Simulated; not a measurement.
# The cost of calculations on Na30AlCl32

The system is a supercell of composition Na30AlCl32 with a charge of +1 per cell. A run at the r²SCAN level (63 atoms, 1×1×1 shifted k mesh) took 6.7 s, on one NVIDIA GB300 GPU and 8 threads of an Arm Neoverse V2. Every run below took under a minute.

Cell: 63 atoms, edges of 11.200 Å, angles of 90°, 22.30 Å³ per atom. Single point with forces, populations and analysis of states, computed with an electronic-structure code. Settings: plane waves to 500 eV with PAW; a 1×1×1 shifted k mesh; no spin polarisation; symmetry off. r²SCAN took 6.7 s on one NVIDIA GB300 GPU and 8 threads of an Arm Neoverse V2. Result: gap 5.26 eV, largest force 0.086 eV/Å.

Starting cell: 63 atoms, edges of 11.200 Å, angles of 90°, 22.30 Å³ per atom. Its atoms' positions may differ from those above. Relaxation of the atoms, run with an electronic-structure code. Further output: populations. Settings: plane waves to 420 eV with PAW; a 1×1×1 shifted k mesh; no spin polarisation; symmetry off. PBEsol took 11 s on one NVIDIA GB300 GPU and 8 threads of an Arm Neoverse V2. Result: gap 4.72 eV.

The r²SCAN run was launched with `dft run in.yaml --threads 8 --pin off --max-ram 118750MiB --runs-dir r --events-out ev --progress --plain --backend cuda --devices 0,`.

Each time is the wall time of a single run on a shared host, where other jobs can slow it. Other jobs may have used the GPU too. The program was a development build of December 2026, and later builds may differ in speed. Gaps lie between the cell's highest filled and lowest empty level on the k mesh. Results belong to these settings; their convergence is not shown here.
